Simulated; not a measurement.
# Timings for CH5NO3Si: BLYP, CCSD(T) and more

CH5NO3Si (SMILES N[Si](O)(O)C=O) has 11 atoms, and is taken here as neutral and with spin multiplicity 1. A run at the CCSD(T)/def2-TZVPP level (267 basis functions) needed 4.4 min, on 4 threads of a virtual AMD Turin. Every run below took under five minutes.

Neighbour distances include: Si–O 1.64 Å, Si–N 1.69 Å, Si–C 1.92 Å, C–O 1.21 Å. Single points, run with an electronic-structure code. Hardware for each run: 4 threads of a virtual AMD Turin.

| Method | Basis | Energy (hartree) | Correlation energy (hartree) | HOMO–LUMO gap (eV) | Dipole (D) | Wall time | Notes |
| --- | --- | --- | --- | --- | --- | --- | --- |
| BLYP-D4 | def2-TZVPP (267 functions) | −611.26414 | – | 2.85 | – | 2.4 s |  |
| revPBE-D4 | def2-TZVPP (267 functions) | −611.16919 | – | 2.81 | – | 2.3 s |  |
| B97M-V | def2-TZVPP (267 functions) | −611.15851 | – | 3.46 | – | 7.0 s |  |
| r²SCAN-D4 | def2-TZVPP (267 functions) | −611.12683 | – | 3.24 | 2.39 | 4.4 s | also forces |
| HSE06-D4 | def2-TZVPP (267 functions) | −610.82350 | – | 4.65 | – | 4.1 s |  |
| PBE0-D4 | def2-TZVPP (267 functions) | −610.84525 | – | 5.45 | – | 3.7 s |  |
| ωB97X-V | def2-TZVPP (267 functions) | −611.15957 | – | 10.28 | – | 7.5 s |  |
| B2PLYP | def2-TZVPP (267 functions) | −610.97760 | – | – | – | 6.0 s | 10 frozen orbitals |
| MP2 | def2-QZVPP (505 functions) | −610.34912 | −1.28356 | – | – | 31 s | 10 frozen orbitals |
| RPA@PBE | def2-TZVPP (267 functions) | −610.81282 | −1.84544 | – | – | 11 s | 10 frozen orbitals |
| CCSD(T) | def2-TZVPP (267 functions) | −610.29920 | −1.25853 | – | – | 4.4 min | 10 frozen orbitals |

On like hardware and at like settings, B2PLYP/def2-TZVPP took about 2.5 times as long as BLYP-D4/def2-TZVPP, RPA@PBE/def2-TZVPP about 4.7 times and CCSD(T)/def2-TZVPP about 110 times. No ratio to BLYP-D4/def2-TZVPP is drawn for r²SCAN-D4/def2-TZVPP or MP2/def2-QZVPP, since the runs differ in settings.

Each time is the wall time of a single run on a host shared with other jobs, which makes it rough. The program was a development build of December 2026, and later builds may differ in speed. Unless noted, its times include a search for a lower state from other starts. The results hold for the settings shown, and need not be converged.
